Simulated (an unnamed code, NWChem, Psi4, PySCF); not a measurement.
# Timings for AlI: PBE, CCSD(T) and more

AlI (SMILES [Al][I]) has 2 atoms, and is taken here as neutral and with spin multiplicity 1. A run at the CCSD(T)/def2-TZVPPD level (107 basis functions) took 13 s in the unnamed code, on 1 thread of an Arm Neoverse V1.

Neighbour distances: Al–I 2.54 Å. Single points, computed with the unnamed code. Each one ran with 1 thread of an Arm Neoverse V1.

| Method | Basis | Energy (hartree) | Correlation energy (hartree) | HOMO–LUMO gap (eV) | Wall time | Notes |
| --- | --- | --- | --- | --- | --- | --- |
| BLYP | def2-TZVPPD (107 functions) | −540.14344 | – | 3.25 | 7.2 s | core potential |
| PBE | def2-TZVPPD (107 functions) | −540.04072 | – | 3.24 | 5.7 s | core potential |
| r²SCAN | def2-TZVPPD (107 functions) | −540.27142 | – | 3.52 | 11 s | core potential |
| HF | def2-TZVPPD (107 functions) | −538.63840 | – | 9.22 | 3.3 s | core potential |
| B3LYP | def2-TZVPPD (107 functions) | −540.30663 | – | 4.50 | 7.5 s | core potential |
| HSE06 | def2-TZVPPD (107 functions) | −540.07967 | – | 4.06 | 7.5 s | core potential |
| ωB97M-V | def2-TZVPPD (107 functions) | −540.16022 | – | 8.39 | 51 s | core potential |
| B2PLYP | def2-TZVPPD (107 functions) | −539.90706 | – | – | 9.9 s | 9 frozen orbitals; core potential |
| MP2 | def2-TZVPPD (107 functions) | −539.18737 | −0.54897 | – | 3.9 s | 9 frozen orbitals; core potential |
| RPA@PBE | def2-TZVPPD (107 functions) | −539.34115 | −0.72359 | – | 9.6 s | 9 frozen orbitals; core potential |
| CCSD(T) | def2-TZVPPD (107 functions) | −539.18207 | −0.54366 | – | 13 s | 9 frozen orbitals; core potential |
| CCSDT | STO-3G (36 functions) | −7089.78535 | −0.03819 | – | 0.77 s | 23 frozen orbitals |
| CCSDT(Q) | STO-3G (36 functions) | −7089.78539 | −0.03823 | – | 1.2 s | 23 frozen orbitals |
| CCSDTQ | STO-3G (36 functions) | −7089.78539 | −0.03823 | – | 19 s | 23 frozen orbitals |
| full CI | STO-3G (36 functions) | −7089.78539 | – | – | 0.95 s | 23 frozen orbitals |

At the same numerical settings on the same kind of machine, B2PLYP/def2-TZVPPD took about 1.7 times as long as PBE/def2-TZVPPD, MP2/def2-TZVPPD about 0.69 times and RPA@PBE/def2-TZVPPD about 1.7 times. A ratio under one can come from fewer iterations or a quieter host. No ratio to PBE/def2-TZVPPD is drawn for some of the others, since the runs differ in settings. MP2/def2-TZVPPD gives 101 % of the correlation energy of CCSD(T)/def2-TZVPPD.

The geometry is the same as above. Single points, run with Psi4 1.11. Settings: def2-TZVPPD (107 functions); core potential.

| Method | Energy (hartree) | Correlation energy (hartree) | HOMO–LUMO gap (eV) | Dipole (D) | Hardware | Notes |
| --- | --- | --- | --- | --- | --- | --- |
| PBE | −540.04072 | – | 3.24 | 1.54 | 1 thread, Intel Xeon Platinum 8259CL (Cascade Lake) | also forces |
| TPSS | −540.09279 | – | 3.37 | 1.47 | 1 thread, Intel Xeon Platinum 8259CL (Cascade Lake) |  |
| HF | −538.63840 | – | 9.22 | 1.87 | 1 thread, AMD EPYC (Zen 3) | also forces |
| ωB97X-V | −540.12938 | – | 8.67 | 1.80 | 1 thread, Intel Xeon Platinum 8259CL (Cascade Lake) |  |
| B2PLYP | −539.90706 | – | – | – | 1 thread, AMD EPYC (Zen 3) | 9 frozen orbitals; density fitting for correlation |
| MP2 | −539.18737 | −0.54897 | – | – | 1 thread, AMD EPYC (Zen 3) | 9 frozen orbitals |
| MP3 | −539.15803 | −0.51963 | – | – | 1 thread, Intel Xeon Platinum 8259CL (Cascade Lake) | 9 frozen orbitals |
| CCSD(T) | −539.18207 | −0.54366 | – | – | 1 thread, AMD EPYC 7R43 (Zen 3) | 9 frozen orbitals |

No ratio to PBE is drawn for the higher levels, since the runs differ in hardware or settings. MP2 gives 101 % of the correlation energy of CCSD(T).

The geometry is the same as above. Single points, run with NWChem 7.3.0. Settings: def2-TZVPPD (107 functions); core potential.

| Method | Energy (hartree) | Correlation energy (hartree) | HOMO–LUMO gap (eV) | Dipole (D) | Hardware | Notes |
| --- | --- | --- | --- | --- | --- | --- |
| PBE | −540.04072 | – | – | – | 1 thread, Intel Xeon 6975P-C (Granite Rapids) | also forces |
| r²SCAN | −540.27142 | – | – | – | 1 thread, Intel Xeon 6975P-C (Granite Rapids) | also forces |
| HF | −538.63840 | – | 9.22 | 1.87 | 1 thread, Intel Xeon Platinum 8259CL (Cascade Lake) | also forces |
| PBE0 | −540.08688 | – | 4.81 | 1.69 | 1 thread, Intel Xeon 6975P-C (Granite Rapids) | also forces |
| B2PLYP | −539.90706 | – | – | – | 1 thread, Intel Xeon 6975P-C (Granite Rapids) | 9 frozen orbitals |
| MP2 | −539.18737 | −0.54897 | – | – | 1 thread, Intel Xeon Platinum 8259CL (Cascade Lake) | 9 frozen orbitals; also forces |
| CCSD(T) | −539.18207 | −0.54366 | – | – | 1 thread, Intel Xeon 6975P-C (Granite Rapids) | 9 frozen orbitals |

MP2 gives 101 % of the correlation energy of CCSD(T).

The geometry is the same as above. Single points, run with PySCF 2.14.0. Settings: STO-3G (36 functions).

| Method | Energy (hartree) | Correlation energy (hartree) | HOMO–LUMO gap (eV) | Dipole (D) | Hardware | Notes |
| --- | --- | --- | --- | --- | --- | --- |
| PBE | −7091.58113 | – | 5.00 | 4.51 | 1 thread, Arm Neoverse V2 |  |
| r²SCAN | −7092.51805 | – | 5.41 | 4.60 | 1 thread, Arm Neoverse V2 |  |
| HF | −7089.74716 | – | 13.35 | 5.42 | 1 thread, Arm Neoverse V1 |  |
| B3LYP | −7092.37137 | – | 6.60 | 4.74 | 1 thread, Arm Neoverse V2 |  |
| B2PLYP | −7091.74053 | – | – | – | 1 thread, Arm Neoverse V2 | 23 frozen orbitals |
| MP2 | −7089.77097 | −0.02381 | – | – | 1 thread, Arm Neoverse V2 | 23 frozen orbitals |
| CISD | −7089.78451 | −0.03735 | – | – | 1 thread, Arm Neoverse V2 | 23 frozen orbitals |
| CCSD(T) | −7089.78532 | −0.03816 | – | – | 1 thread, Arm Neoverse V2 | 23 frozen orbitals |
| CCSDT | −7089.78535 | −0.03819 | – | – | 1 thread, Arm Neoverse V2 | 23 frozen orbitals |

No ratio to PBE is drawn for the higher levels, because of a very short run.

The CCSD(T)/def2-TZVPPD (unnamed code) run was launched with `dft run job.yaml --threads 1 --pin off --max-ram 3480MiB --events-out events.jsonl --progress --plain --runs-dir runs`.

Each time is the wall time of a single run on a shared host, where other jobs can slow it. The unnamed code was a development build of December 2026, and later builds may differ in speed. Unless noted, its times include a search for a lower state from other starts. Results belong to these settings; their convergence is not shown here.
